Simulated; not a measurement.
What PBE and HSE06 cost for ZnSi23O48

The system is a supercell of composition ZnSi23O48 with a charge of −2 per cell. A run at the HSE06 level (72 atoms, 1×1×1 shifted k mesh) needed 4.1 min, on 7 threads of an Arm Neoverse V2. Every run below took under five minutes.

Cell: 72 atoms, edges of 9.902, 9.902 and 10.886 Å, angles of 90°, 90° and 120°, 12.84 Å³ per atom. Single points with forces, populations and analysis of states, run with an electronic-structure code. Settings: a 1×1×1 shifted k mesh; no spin polarisation; symmetry off.

Method  Basis        Gap (eV)  Largest force (eV/Å)  Wall time  Hardware
LDA     PAW, 420 eV  4.76      0.303                 4.9 s      1 × NVIDIA H100 + 4 threads, AMD EPYC 7R13 (Zen 3)
PBE     PAW, 420 eV  4.92      0.182                 5.2 s      1 × NVIDIA H100 + 4 threads, AMD EPYC 7R13 (Zen 3)
r²SCAN  PAW, 500 eV  5.47      0.420                 6.4 s      1 × NVIDIA H100 + 4 threads, AMD EPYC 7R13 (Zen 3)
HSE06   PAW, 420 eV  6.78      0.651                 4.1 min    7 threads, Arm Neoverse V2
PBE0    PAW, 420 eV  7.55      0.658                 20 s       1 × NVIDIA H100 + 4 threads, AMD EPYC 7R13 (Zen 3)

No ratio to PBE is drawn for r²SCAN, HSE06 or PBE0, because of different hardware or settings or a GPU on a shared host. The gap is 1.86 eV wider with HSE06 than with PBE.

The PBE0 run was launched with:
    dft run in.yaml --threads 4 --pin off --max-ram 42750MiB --runs-dir r --events-out ev --progress --plain --backend cuda --devices 0, --max-vram 37GiB

Each time is the wall time of a single run on a host shared with other jobs, which makes it rough. Other jobs may have used the GPU too. The times of the program are those of a development build of December 2026. Gaps lie between the cell's highest filled and lowest empty level on the k mesh. The 1×1×1 mesh is coarse, and a denser one would cost more. The results hold for the settings shown, and need not be converged.
